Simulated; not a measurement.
# C2H3AlO: results and run times by method

C2H3AlO has 7 atoms, and is taken here as neutral and with spin multiplicity 1. A run at the CCSD(T)/def2-TZVPP level (177 basis functions) finished in 37 s, on 2 threads of an Arm Neoverse V1. Every run below took under a minute.

Neighbour distances include: Al–O 1.72 Å, C–O 1.28 Å, C–C 1.20 Å, Al–H 1.57 Å. Single points, run with an electronic-structure code. Settings: def2-TZVPP (177 functions). Each run used 2 threads of an Arm Neoverse V1.

| Method | Energy (hartree) | Correlation energy (hartree) | HOMO–LUMO gap (eV) | Wall time | Notes |
| --- | --- | --- | --- | --- | --- |
| PBE-D4 | −395.36872 | – | – | 2.3 s |  |
| r²SCAN-D4 | −395.57324 | – | – | 4.2 s |  |
| B3LYP-D4 | −395.72342 | – | – | 3.8 s |  |
| PBE0-D4 | −395.39374 | – | 5.44 | 3.2 s |  |
| ωB97M-V | −395.61698 | – | – | 9.5 s |  |
| CCSD(T) | −394.94924 | −0.65680 | – | 37 s | 8 frozen orbitals |

At the same numerical settings on the same kind of machine, ωB97M-V took about 2.3 times as long as r²SCAN-D4, and CCSD(T) about 8.6 times. No ratio to r²SCAN-D4 is drawn for B3LYP-D4 or PBE0-D4, because of possibly different loads on the hosts.

The CCSD(T) run was launched with `dft run in.yaml --threads 2 --pin off --events-out ev --progress --plain --max-ram 4352MiB`.

Each time is the wall time of a single run on a host shared with other jobs, which makes it rough. The times of the program are those of a development build of December 2026. Unless noted, its times include a search for a lower state from other starts. The results hold for the settings shown, and need not be converged.
